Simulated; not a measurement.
# C2H3Be at 2 levels of theory: results, times and hardware

C2H3Be has 6 atoms, and is taken here as neutral and with spin multiplicity 2. A run at the r²SCAN-D4/def2-SVP level (52 basis functions) took 1.9 s, on 1 thread of an Arm Neoverse V2.

Neighbour distances: C–C 1.21 Å, Be–C 1.75 Å, C–H 1.06 Å, Be–H 1.30 to 1.35 Å. Single points, run with an electronic-structure code. Settings: unrestricted. Each run used 1 thread of an Arm Neoverse V2.
- r²SCAN-D4 (def2-SVP, 52 functions; no search from other starts): 1.9 s; energy −92.44455 hartree
- HF (STO-3G, 18 functions): 0.10 s; energy −90.77689 hartree

No cost ratio is given, since the runs differ in settings. ⟨S²⟩ of the unrestricted determinant reaches 0.91, against 0.75 for a pure spin state.

The r²SCAN-D4/def2-SVP run was launched with `dft run input.yaml --threads 1 --pin off --max-ram 2610MiB --events-out events.jsonl --progress --plain --runs-dir runs`.

Times are wall-clock times, each measured once on a shared host, where other jobs can slow it. The times of the program are those of a development build of December 2026. Unless noted, its times include a search for a lower state from other starts. The results hold for the settings shown, and need not be converged.
